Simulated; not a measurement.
# The cost of calculations on C4H10OSSi

C4H10OSSi (SMILES CC(C=O)C[SiH2]S) has 17 atoms, and is taken here as neutral and with spin multiplicity 1. A run at the r²SCAN-D4/def2-SVP level (156 basis functions) needed 2.0 s, on 2 threads of an Intel Xeon Platinum 8559C (Emerald Rapids). Every run below took under ten seconds.

Neighbour distances include: Si–S 2.18 Å, Si–C 1.91 Å, C–O 1.20 Å, C–C 1.49 to 1.53 Å. Single points, computed with an electronic-structure code. Each one ran with 2 threads of an Intel Xeon Platinum 8559C (Emerald Rapids).
- r²SCAN-D4 (def2-SVP, 156 functions; no search from other starts): 2.0 s; energy −920.79778 hartree
- HF (STO-3G, 53 functions): 0.32 s; energy −908.07346 hartree

No cost ratio is given, since the runs differ in settings.

The r²SCAN-D4/def2-SVP run was launched with `dft run input.yaml --threads 2 --pin off --max-ram 5220MiB --events-out events.jsonl --progress --plain --runs-dir runs`.

Each time is the wall time of a single run on a shared host, where other jobs can slow it. The times of the program are those of a development build of December 2026. Unless noted, its times include a search for a lower state from other starts. The results hold for the settings shown, and need not be converged.
